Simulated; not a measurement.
# The cost of calculations on C4H11BF3N

C4H11BF3N has 20 atoms, and is taken here as neutral and with spin multiplicity 1. A run at the RPA@PBE/def2-TZVP level (345 basis functions) took 19 s, on 4 threads of an Arm Neoverse V1, building on an earlier run.

Neighbour distances include: B–F 1.38 Å, C–N 1.48 to 1.50 Å, B–N 1.68 Å, C–C 1.52 Å. Single points, computed with an electronic-structure code. Settings: def2-TZVP (345 functions); no search from other starts; started from an earlier run. Each one ran with 4 threads of an Arm Neoverse V1.

| Method | Energy (hartree) | Correlation energy (hartree) | HOMO–LUMO gap (eV) | Dipole (D) | Wall time | Notes |
| --- | --- | --- | --- | --- | --- | --- |
| PBE-D4 | −538.00215 | – | 7.55 | 5.63 | 6.5 s | also forces |
| r²SCAN-D4 | −538.34882 | – | 8.54 | – | 11 s |  |
| LC-ωPBE | −538.30360 | – | 14.73 | – | 7.5 s |  |
| PBE0-D4 | −538.04309 | – | 9.93 | – | 12 s |  |
| ωB97X-V | −538.44959 | – | 14.21 | – | 21 s |  |
| MP2 | −537.50707 | −1.75372 | – | – | 12 s | 9 frozen orbitals |
| RPA@PBE | −538.41615 | −2.76074 | – | – | 19 s | 9 frozen orbitals |

No ratio to PBE-D4 is drawn for the higher levels, since the runs differ in settings.

The RPA@PBE run was launched with `dft run in.yaml --threads 4 --pin off --events-out ev --progress --plain --max-ram 4787MiB`.

Times are wall-clock times, each measured once on a shared host, where other jobs can slow it. The times of the program are those of a development build of December 2026. The results hold for the settings shown, and need not be converged.
